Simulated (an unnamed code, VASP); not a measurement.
# AuGa: results and run times by method

The system is a crystal of composition AuGa. A run at the HSE06 level (2 atoms, 3×3×3 k mesh) needed 93 s in VASP, with 1 MPI rank on an Intel Xeon Platinum 8488C (Sapphire Rapids).

Starting cell: 2 atoms, space group F-43m, edges of 3.716 Å, angles of 60°, 18.14 Å³ per atom. Relaxations of cell and atoms, run with the unnamed code. Settings: a 6×6×6 k mesh; no spin polarisation.

| Method | Basis | Relaxed volume (Å³/atom) | Gap (eV) |
| --- | --- | --- | --- |
| PBE | PAW, 420 eV | 25.51 | none |
| r²SCAN | PAW, 500 eV | 24.32 | none |

Another cell: 2 atoms, space group F-43m, edges of 3.938 Å, angles of 60°, 21.59 Å³ per atom. Single points, computed with VASP 6.6.1. Settings: no spin polarisation.

| Method | Basis | k mesh | Gap (eV) | Pressure (GPa) | Wall time | Hardware |
| --- | --- | --- | --- | --- | --- | --- |
| PBE | PAW (Au, Ga_d), 500 eV | 10×10×10 | none | 13.6 | 37 s | 1 MPI rank, Intel Xeon Platinum 8481C (Sapphire Rapids) |
| HSE06 | PAW (Au, Ga_d), 520 eV | 3×3×3 | none | 12.4 | 93 s | 1 MPI rank, Intel Xeon Platinum 8488C (Sapphire Rapids) |

No ratio is drawn from the two times, since the runs differ in hardware and settings. The time of HSE06 includes a first step with PBE, which took 4.0 s.

Each step of the HSE06 run was launched with `mpirun -np 1 vasp_std > vasp.out`.

Times are wall-clock times, each measured once on a host shared with other jobs, which makes it rough. The unnamed code was a development build of December 2026. The 3×3×3 mesh is coarse, and a denser one would cost more. The results hold for the settings shown, and need not be converged.
